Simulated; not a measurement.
# KB6: results and run times by method

The system is a crystal of composition KB6. A relaxation of cell and atoms at the r²SCAN level (7 atoms, 10×10×10 k mesh) needed 28 s, on 1 thread of an Arm Neoverse V2. Every run below took under a minute.

Starting cell: 7 atoms, space group Pm-3m, edges of 4.212 Å, angles of 90°, 10.68 Å³ per atom. Relaxations of cell and atoms, computed with an electronic-structure code. Settings: a 10×10×10 k mesh; no spin polarisation.
- PBE-D3(BJ) (plane waves to 420 eV with PAW; also fields on a grid): 17 s on 1 thread of an Intel Xeon Platinum 8488C (Sapphire Rapids); relaxed volume 10.53 Å³/atom, no gap
- r²SCAN (plane waves to 500 eV with PAW): 28 s on 1 thread of an Arm Neoverse V2; relaxed volume 10.67 Å³/atom, no gap

No cost ratio is given, since the runs differ in hardware and settings.

The r²SCAN run was launched with `dft run input.yaml --threads 1 --pin off --max-ram 2560MiB --backend cpu --events-out ev --progress --plain --runs-dir out`.

Each time is the wall time of a single run on a host shared with other jobs, which makes it rough. The times of the program are those of a development build of December 2026. Results belong to these settings; their convergence is not shown here.
